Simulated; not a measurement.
# The cost of calculations on Ti2OsFe

The system is a crystal of composition Ti2OsFe. A relaxation of cell and atoms at the r²SCAN level (4 atoms, 14×14×14 k mesh) took 1.9 min, on 1 thread of an Arm Neoverse V2. Every run below took under five minutes.

Starting cell: 4 atoms, space group Fm-3m, edges of 4.276 Å, angles of 60°, 13.82 Å³ per atom. Relaxations of cell and atoms, computed with an electronic-structure code. Settings: a 14×14×14 k mesh; no spin polarisation. Hardware for each run: 1 thread of an Arm Neoverse V2.

| Method | Basis | Relaxed volume (Å³/atom) | Gap (eV) | Wall time |
| --- | --- | --- | --- | --- |
| PBE | PAW, 420 eV | 13.98 | none | 33 s |
| r²SCAN | PAW, 500 eV | 13.78 | none | 1.9 min |

No cost ratio is given, since the runs differ in settings.

The r²SCAN run was launched with `dft run input.yaml --threads 1 --pin off --max-ram 2560MiB --backend cpu --events-out ev --progress --plain --runs-dir out`.

Each time is the wall time of a single run on a shared host, where other jobs can slow it. The times of the program are those of a development build of December 2026. Results belong to these settings; their convergence is not shown here.
